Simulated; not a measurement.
# Timings for TaF: PBE and r²SCAN

The system is a crystal of composition TaF. A run at the r²SCAN level (4 atoms, 12×12×12 k mesh) took 31 s, on 1 thread of an Arm Neoverse V2.

Cell: 4 atoms, space group R-3m, edges of 8.865 Å, angles of 18.8°, 15.75 Å³ per atom. Single points with forces and stress, run with an electronic-structure code. Settings: a 12×12×12 k mesh; no spin polarisation. Each run used 1 thread of an Arm Neoverse V2.

| Method | Basis | Gap (eV) | Pressure (GPa) | Largest force (eV/Å) | Wall time | Notes |
| --- | --- | --- | --- | --- | --- | --- |
| PBE | PAW, 420 eV | none | 0.0 | 0.000 | 75 s | also bands on a path, DOS, Bader charges, populations and fields on a grid |
| r²SCAN | PAW, 500 eV | none | −4.0 | 0.345 | 31 s |  |

No cost ratio is given, since the runs differ in settings.

The r²SCAN run was launched with `dft run input.yaml --threads 1 --pin off --max-ram 2560MiB --backend cpu --events-out ev --progress --plain --runs-dir out`.

Each time is the wall time of a single run on a shared host, where other jobs can slow it. The program was a development build of December 2026, and later builds may differ in speed. The results hold for the settings shown, and need not be converged.
